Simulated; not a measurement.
# Timings for Li2AlCPO7: PBE and r²SCAN

The system is a periodic cell of composition Li2AlCPO7. A run at the r²SCAN level (24 atoms, 5×4×3 k mesh) finished in 1.8 min, on 1 thread of an Intel Xeon Platinum 8259CL (Cascade Lake).

Cell: 24 atoms, space group P2_1/m, edges of 5.019, 6.192 and 8.370 Å, angles of 90°, 93.7° and 90°, 10.82 Å³ per atom. Single points with forces, stress, populations and field gradients, computed with an electronic-structure code. Settings: a 5×4×3 k mesh; no spin polarisation. Hardware for each run: 1 thread of an Intel Xeon Platinum 8259CL (Cascade Lake).
- PBE (plane waves to 420 eV with PAW): 55 s; gap 5.74 eV, pressure −0.1 GPa, largest force 0.528 eV/Å
- r²SCAN (plane waves to 500 eV with PAW): 1.8 min; gap 6.40 eV, pressure −5.1 GPa, largest force 1.093 eV/Å

No ratio is drawn from the two times, since the runs differ in settings. The forces show that the atoms are well away from equilibrium.

The r²SCAN run was launched with `dft run input.yaml --threads 1 --pin off --max-ram 2560MiB --backend cpu --events-out ev --progress --plain --runs-dir out`.

Times are wall-clock times, each measured once on a host shared with other jobs, which makes it rough. The times of the program are those of a development build of December 2026. Gaps are read on the k mesh, which can miss the band edges. Results belong to these settings; their convergence is not shown here.
